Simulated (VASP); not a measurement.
# How long does HSE06 take for TaSO?

The system is a slab of composition TaSO. A run at the HSE06-D3(BJ) level (3 atoms, 9×9×1 k mesh) took 46 min in VASP, with 4 MPI ranks on an AMD EPYC 7R13 (Zen 3).

Cell: 3 atoms, edges of 3.180, 3.180 and 32.000 Å, angles of 90°, 90° and 120°. Single points with forces and stress, computed with VASP 6.6.1. Settings: plane waves to 520 eV with PAW (O, S, Ta_pv); no spin polarisation.

| Method | k mesh | Gap (eV) | Largest force (eV/Å) | Wall time | Hardware |
| --- | --- | --- | --- | --- | --- |
| PBE-D3(BJ) | 15×15×1 | none | 0.044 | 2.5 min | 1 MPI rank, Intel Xeon 6975P-C (Granite Rapids) |
| HSE06-D3(BJ) | 9×9×1 | none | 0.522 | 46 min | 4 MPI ranks, AMD EPYC 7R13 (Zen 3) |

No cost ratio is given, since the runs differ in hardware and settings. The time of HSE06-D3(BJ) includes a first step with PBE, which took 70 s. A busy host probably lengthened the run of HSE06-D3(BJ).

Each step of the HSE06-D3(BJ) run was launched with `mpirun -np 4 vasp_std > vasp.out`.

Times are wall-clock times, each measured once on a host shared with other jobs, which makes it rough. The results hold for the settings shown, and need not be converged.
